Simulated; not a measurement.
# RbAgO2 at 5 levels of theory: results, times and hardware

The system is a crystal of composition RbAgO2. A run at the HSE06 level (4 atoms, 6×6×4 k mesh) took 2.8 min, on 2 threads of an Arm Neoverse V1. Every run below took under five minutes.

Cell: 4 atoms, space group Pmmm, edges of 3.047, 3.785 and 6.004 Å, angles of 90°, 17.31 Å³ per atom. Single points with forces, stress and bands on a path, run with an electronic-structure code. Settings: no spin polarisation. Hardware for each run: 2 threads of an Arm Neoverse V1.

| Method | Basis | k mesh | Gap (eV) | Pressure (GPa) | Largest force (eV/Å) | Wall time | Notes |
| --- | --- | --- | --- | --- | --- | --- | --- |
| PBE | PAW, 420 eV | 8×6×4 | 0.79 | 3.2 | 0.228 | 8.0 s |  |
| r²SCAN | PAW, 500 eV | 8×6×4 | 1.08 | 0.0 | 0.004 | 14 s | also fields on a grid |
| HSE06 | PAW, 420 eV | 6×6×4 | 2.41 | −0.7 | 0.372 | 2.8 min |  |
| PBE0 | PAW, 420 eV | 6×6×4 | 3.16 | −0.9 | 0.379 | 2.5 min | also fields on a grid |

No ratio to PBE is drawn for r²SCAN, HSE06 or PBE0, since the runs differ in settings.

The starting cell is the same as above. Relaxation of cell and atoms, computed with an electronic-structure code. Settings: plane waves to 420 eV with PAW; a 6×4×4 k mesh; no spin polarisation. HSE06 took 4.7 min on 2 threads of an Arm Neoverse V1. Result: relaxed volume 17.66 Å³/atom, gap 2.50 eV.

Starting cell: 4 atoms, space group Pmmm, edges of 3.086, 3.951 and 6.043 Å, angles of 90°, 18.42 Å³ per atom. Relaxations of cell and atoms, computed with an electronic-structure code. Settings: an 8×6×4 k mesh; no spin polarisation. Hardware for each run: 2 threads of an Arm Neoverse V1.

| Method | Basis | Relaxed volume (Å³/atom) | Gap (eV) | Wall time |
| --- | --- | --- | --- | --- |
| LDA | PAW, 420 eV | 16.00 | 0.77 | 22 s |
| r²SCAN | PAW, 500 eV | 17.31 | 1.08 | 38 s |

No ratio is drawn from the two times, since the runs differ in settings.

The HSE06 (single point) run was launched with `dft run input.yaml --threads 2 --pin off --max-ram 2211MiB --backend cpu --events-out ev --progress --plain --runs-dir out`.

Each time is the wall time of a single run on a shared host, where other jobs can slow it. The times of the program are those of a development build of December 2026. Gaps are read on the k mesh, which can miss the band edges. Results belong to these settings; their convergence is not shown here.
